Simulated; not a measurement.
# The cost of calculations on C3H2Li

C3H2Li has 6 atoms, and is taken here with a charge of +1 and with spin multiplicity 1. A run at the CCSD(T)/def2-TZVPP level (140 basis functions) finished in 12 s, on 2 threads of an Arm Neoverse V1. Every run below took under a minute.

Neighbour distances: C–C 1.26 to 1.31 Å, Li–C 2.09 Å, H–H 0.75 Å. No bond of normal length joins C3Li and H2, which come within 2.03 Å. Single points, run with an electronic-structure code. Settings: def2-TZVPP (140 functions). Hardware for each run: 2 threads of an Arm Neoverse V1.
- PBE-D4: 1.1 s; energy −122.41359 hartree
- r²SCAN-D4: 2.3 s; energy −122.50942 hartree
- B3LYP-D4: 1.5 s; energy −122.61097 hartree
- PBE0-D4: 1.4 s; energy −122.41564 hartree, HOMO–LUMO gap 5.04 eV
- ωB97M-V: 4.2 s; energy −122.53912 hartree
- CCSD(T) (3 frozen orbitals): 12 s; energy −122.32743 hartree, correlation energy −0.51697 hartree

On like hardware and at like settings, r²SCAN-D4 took about 2.1 times as long as PBE-D4, ωB97M-V about 3.8 times and CCSD(T) about 10 times.

The CCSD(T) run was launched with `dft run in.yaml --threads 2 --pin off --events-out ev --progress --plain --max-ram 4352MiB`.

Each time is the wall time of a single run on a shared host, where other jobs can slow it. The program was a development build of December 2026, and later builds may differ in speed. Unless noted, its times include a search for a lower state from other starts. Results belong to these settings; their convergence is not shown here.
